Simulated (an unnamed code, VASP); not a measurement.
# CaC: results and run times by method

The system is a crystal of composition CaC. A relaxation of cell and atoms at the r²SCAN level (4 atoms, 6×6×6 k mesh) finished in 3.4 min in the unnamed code, on 1 thread of an Arm Neoverse V2.

Starting cell: 4 atoms, space group Cmcm, edges of 5.322, 5.322 and 3.573 Å, angles of 90°, 90° and 133.9°, 18.22 Å³ per atom. Relaxation of cell and atoms, run with the unnamed code. Settings: plane waves to 500 eV with PAW; a 6×6×6 k mesh; no spin polarisation. r²SCAN took 3.4 min on 1 thread of an Arm Neoverse V2. Result: relaxed volume 16.26 Å³/atom, no gap.

Starting cell: 4 atoms, space group Cmcm, edges of 7.174, 7.174 and 2.761 Å, angles of 90°, 90° and 152.5°, 16.38 Å³ per atom. Relaxation of cell and atoms, computed with VASP 6.6.1. Settings: plane waves to 600 eV with PAW (C, Ca_sv); a 14×14×16 k mesh; no spin polarisation; PBE. Result: relaxed volume 16.45 Å³/atom, no gap.

The r²SCAN run was launched with `dft run input.yaml --threads 1 --pin off --max-ram 2560MiB --backend cpu --events-out ev --progress --plain --runs-dir out`.

Each time is the wall time of a single run on a host shared with other jobs, which makes it rough. The unnamed code was a development build of December 2026, and later builds may differ in speed. Results belong to these settings; their convergence is not shown here.
